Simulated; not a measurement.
Sr4AgTl3 at 2 levels of theory: results, times and hardware

The system is a crystal of composition Sr4AgTl3. A run at the r²SCAN level (8 atoms, 8×8×8 k mesh) finished in 4.1 min, on 1 thread of an Arm Neoverse V2.

Cell: 8 atoms, space group Im-3m, edges of 7.043 Å, angles of 109.5°, 33.61 Å³ per atom. Single points with forces, stress, bands on a path, DOS, Bader charges, populations and fields on a grid, run with an electronic-structure code. Settings: an 8×8×8 k mesh; no spin polarisation. Each one ran with 1 thread of an Arm Neoverse V2.

Method  Basis        Gap (eV)  Pressure (GPa)  Wall time
PBE     PAW, 420 eV  none      0.0             2.9 min
r²SCAN  PAW, 500 eV  none      −0.9            4.1 min

No ratio is drawn from the two times, since the runs differ in settings.

The r²SCAN run was launched with:
    dft run input.yaml --threads 1 --pin off --max-ram 2560MiB --backend cpu --events-out ev --progress --plain --runs-dir out

Each time is the wall time of a single run on a host shared with other jobs, which makes it rough. The times of the program are those of a development build of December 2026. Results belong to these settings; their convergence is not shown here.
